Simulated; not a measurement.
# How long does CCSD(T) take for C5H6BF?

C5H6BF (SMILES CC1=CB(F)C=C1) has 13 atoms, and is taken here as neutral and with spin multiplicity 1. A run at the CCSD(T)/def2-SVP level (128 basis functions) took 11 s, on 2 threads of an Intel Xeon 6975P-C (Granite Rapids).

Neighbour distances: B–F 1.32 Å, C–C 1.34 to 1.52 Å, B–C 1.57 to 1.59 Å, C–H 1.09 to 1.10 Å. Single points, computed with an electronic-structure code. Each one ran with 2 threads of an Intel Xeon 6975P-C (Granite Rapids).
- MP2 (def2-TZVPP, 301 functions; 7 frozen orbitals): 7.5 s; energy −318.24145 hartree, correlation energy −1.13291 hartree
- CCSD(T) (def2-SVP, 128 functions; 7 frozen orbitals): 11 s; energy −317.74964 hartree, correlation energy −1.00255 hartree

No cost ratio is given, since the runs differ in settings.

Another geometry was used too. Neighbour distances: B–F 1.32 Å, C–C 1.33 to 1.49 Å, B–C 1.57 to 1.58 Å, C–H 1.08 to 1.09 Å. Single point, computed with an electronic-structure code. Settings: def2-SVP (128 functions); no search from other starts. r²SCAN-D4 took 2.5 s on 2 threads of an Intel Xeon Platinum 8259CL (Cascade Lake). Result: energy −318.43958 hartree, HOMO–LUMO gap 2.46 eV.

The CCSD(T)/def2-SVP run was launched with `dft run input.yaml --threads 2 --pin off --max-ram 5220MiB --events-out events.jsonl --progress --plain --runs-dir runs`.

Each time is the wall time of a single run on a shared host, where other jobs can slow it. The times of the program are those of a development build of December 2026. Unless noted, its times include a search for a lower state from other starts. The results hold for the settings shown, and need not be converged.
